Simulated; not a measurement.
How long does PBE0 take for MgAlH2OI?

MgAlH2OI (SMILES [AlH2][O][Mg][I]) has 6 atoms, and is taken here as neutral and with spin multiplicity 3, which need not be its ground state. A run at the PBE0/def2-TZVPD level (195 basis functions) finished in 89 s, on 2 threads of an Arm Neoverse V2.

Neighbour distances: Mg–I 2.55 Å, Al–O 1.69 Å, Mg–O 1.80 Å, Al–H 1.59 Å. Single point, run with an electronic-structure code. Settings: def2-TZVPD (195 functions); unrestricted; core potential. PBE0 took 89 s on 2 threads of an Arm Neoverse V2. Result: energy −816.38454 hartree.

Another geometry was used too. Neighbour distances: Mg–I 2.55 Å, Al–O 1.64 Å, Mg–O 1.76 Å, Al–H 1.54 Å. Single point, computed with an electronic-structure code. Settings: def2-SVP (86 functions); unrestricted; no search from other starts; core potential. r²SCAN-D4 took 7.2 s on 2 threads of an Arm Neoverse V2. Result: energy −816.45767 hartree.

The PBE0/def2-TZVPD run was launched with:
    dft run input.yaml --threads 2 --pin off --max-ram 4350MiB --events-out events.jsonl --progress --plain --runs-dir runs

Times are wall-clock times, each measured once on a shared host, where other jobs can slow it. The times of the program are those of a development build of December 2026. Unless noted, its times include a search for a lower state from other starts. The results hold for the settings shown, and need not be converged.
